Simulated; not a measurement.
# How long does CCSD(T) take for C2HSi2?

C2HSi2 has 5 atoms, and is taken here as neutral and with spin multiplicity 2. A run at the CCSD(T)/def2-TZVPP level (160 basis functions) took 68 s, on 2 threads of an Arm Neoverse V1. Every run below took under five minutes.

Neighbour distances: Si–Si 2.13 Å, Si–C 1.78 Å, C–C 1.21 Å, C–H 1.07 Å. Single points, computed with an electronic-structure code. Settings: def2-TZVPP (160 functions); unrestricted. Hardware for each run: 2 threads of an Arm Neoverse V1.

| Method | Energy (hartree) | Correlation energy (hartree) | Wall time | Notes |
| --- | --- | --- | --- | --- |
| PBE-D4 | −655.28160 | – | 57 s |  |
| r²SCAN-D4 | −655.56421 | – | 3.0 min |  |
| B3LYP-D4 | −655.71086 | – | 1.7 min |  |
| PBE0-D4 | −655.32491 | – | 34 s |  |
| ωB97M-V | −655.59367 | – | 2.6 min |  |
| CCSD(T) | −654.59339 | −0.53922 | 68 s | 12 frozen orbitals |

No ratio to PBE-D4 is drawn for the higher levels, because of different settings or searches for a lower state. ⟨S²⟩ of the unrestricted determinant reaches 1.40, against 0.75 for a pure spin state. The T1 diagnostic reaches 0.071, so coupled cluster is less dependable here than usual.

The CCSD(T) run was launched with `dft run in.yaml --threads 2 --pin off --events-out ev --progress --plain --max-ram 4352MiB`.

Each time is the wall time of a single run on a host shared with other jobs, which makes it rough. The times of the program are those of a development build of December 2026. Unless noted, its times include a search for a lower state from other starts. Results belong to these settings; their convergence is not shown here.
